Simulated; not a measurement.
# RbSr3: results and run times by method

The system is a crystal of composition RbSr3. A relaxation of cell and atoms at the r²SCAN level (4 atoms, 10×10×10 k mesh) needed 9.5 min, on 1 thread of an Arm Neoverse V1. Every run below took under ten minutes.

Starting cell: 4 atoms, space group I4/mmm, edges of 7.730 Å, angles of 132.9°, 132.9° and 68.9°, 60.90 Å³ per atom. Relaxations of cell and atoms, run with an electronic-structure code. Settings: a 10×10×10 k mesh; no spin polarisation.
- PBE (plane waves to 420 eV with PAW): 36 s on 1 thread of an AMD EPYC 9B45 (Zen 5); relaxed volume 60.69 Å³/atom, no gap
- r²SCAN (plane waves to 500 eV with PAW): 9.5 min on 1 thread of an Arm Neoverse V1; relaxed volume 62.76 Å³/atom, no gap

No cost ratio is given, since the runs differ in hardware and settings.

The r²SCAN run was launched with `dft run input.yaml --threads 1 --pin off --max-ram 3072MiB --backend cpu --events-out ev --progress --plain --runs-dir out`.

Each time is the wall time of a single run on a host shared with other jobs, which makes it rough. The program was a development build of December 2026, and later builds may differ in speed. Results belong to these settings; their convergence is not shown here.
